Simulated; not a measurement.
# How long does r²SCAN take for CHBSi?

CHBSi (SMILES B#C[SiH]) has 4 atoms, and is taken here as neutral and with spin multiplicity 3, which need not be its ground state. A run at the r²SCAN-D4/def2-SVP level (51 basis functions) finished in 1.9 s, on 1 thread of an Arm Neoverse V2.

Neighbour distances: Si–C 1.75 Å, B–C 1.36 Å, Si–H 1.47 Å. Single points, run with an electronic-structure code. Settings: unrestricted. Each one ran with 1 thread of an Arm Neoverse V2.
- r²SCAN-D4 (def2-SVP, 51 functions; no search from other starts): 1.9 s; energy −352.61783 hartree
- HF (STO-3G, 20 functions): 0.38 s; energy −347.68320 hartree

No cost ratio is given, since the runs differ in settings. ⟨S²⟩ of the unrestricted determinant reaches 2.96, against 2.00 for a pure spin state.

The r²SCAN-D4/def2-SVP run was launched with `dft run input.yaml --threads 1 --pin off --max-ram 2610MiB --events-out events.jsonl --progress --plain --runs-dir runs`.

Each time is the wall time of a single run on a shared host, where other jobs can slow it. The program was a development build of December 2026, and later builds may differ in speed. Unless noted, its times include a search for a lower state from other starts. The results hold for the settings shown, and need not be converged.
